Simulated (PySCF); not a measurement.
# C2H2CaFO: results and run times by method

C2H2CaFO has 7 atoms, and is taken here with a charge of +1 and with spin multiplicity 1. A run at the ωB97X-D3(BJ)/ma-def2-TZVP level (192 basis functions) finished in 19 s in PySCF, on 1 thread of an Intel Xeon at 2.7 GHz.

Neighbour distances include: Ca–F 2.24 Å, C–F 1.40 Å, C–O 1.15 Å, C–C 1.33 Å. Single points, computed with PySCF 2.14.0 (with in-house routines). Settings: density fitting. Hardware for each run: 1 thread of an Intel Xeon at 2.7 GHz.

| Method | Basis | Energy (hartree) | HOMO–LUMO gap (eV) | Wall time |
| --- | --- | --- | --- | --- |
| BP86-D3(BJ) | def2-SV(P) (84 functions) | −929.55886 | 2.41 | 9.1 s |
| ωB97X-D3(BJ) | ma-def2-TZVP (192 functions) | −929.91027 | 8.70 | 19 s |

No ratio is drawn from the two times, since the runs differ in settings.

Each time is the wall time of a single run on a host shared with other jobs, which makes it rough. Results belong to these settings; their convergence is not shown here.
